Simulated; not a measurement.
# What PBE and CCSD(T) cost for C6H21N3OSiTi

C6H21N3OSiTi has 33 atoms, and is taken here as neutral and with spin multiplicity 1. A run at the CCSD(T)/def2-SVP level (274 basis functions) needed 9.9 s, on one NVIDIA H100 GPU and 11 threads of an AMD EPYC 7R13 (Zen 3). Every run below took under a minute.

Neighbour distances include: Ti–O 1.83 Å, Ti–N 1.88 Å, Ti–C 2.84 Å, Si–O 1.65 Å. Single points, computed with an electronic-structure code. Each one ran with one NVIDIA H100 GPU and 11 threads of an AMD EPYC 7R13 (Zen 3).

| Method | Basis | Energy (hartree) | Dipole (D) | Wall time | Notes |
| --- | --- | --- | --- | --- | --- |
| LDA | def2-TZVPP | −1612.74464 | 1.66 | 3.0 s | also forces |
| PBE-D4 | def2-TZVPP | −1619.13178 | 1.67 | 3.2 s | also forces |
| B97M-V | def2-TZVPP | −1619.75781 | 1.73 | 4.3 s | also forces |
| r²SCAN-D4 | def2-TZVPP | −1619.76766 | 1.68 | 3.1 s | also forces |
| B3LYP-D4 | def2-TZVPP | −1620.19397 | 1.58 | 3.4 s | also forces |
| PBE0-D4 | def2-TZVPP | −1619.20801 | 1.57 | 3.2 s | also forces |
| ωB97M-V | def2-TZVPP | −1619.75536 | 1.52 | 5.2 s | also forces |
| B2PLYP | def2-TZVPP | −1619.38919 | – | 4.4 s |  |
| MP2 | def2-TZVPP | −1617.83079 | – | 3.4 s |  |
| CCSD(T) | def2-SVP (274 functions) | −1616.75413 | – | 9.9 s |  |

No ratio to PBE-D4/def2-TZVPP is drawn for the higher levels, because of different settings or a GPU on a shared host.

Times are wall-clock times, each measured once on a shared host, where other jobs can slow it. Other jobs may have used the GPU too. The times of the program are those of a development build of December 2026. Unless noted, its times include a search for a lower state from other starts. Results belong to these settings; their convergence is not shown here.
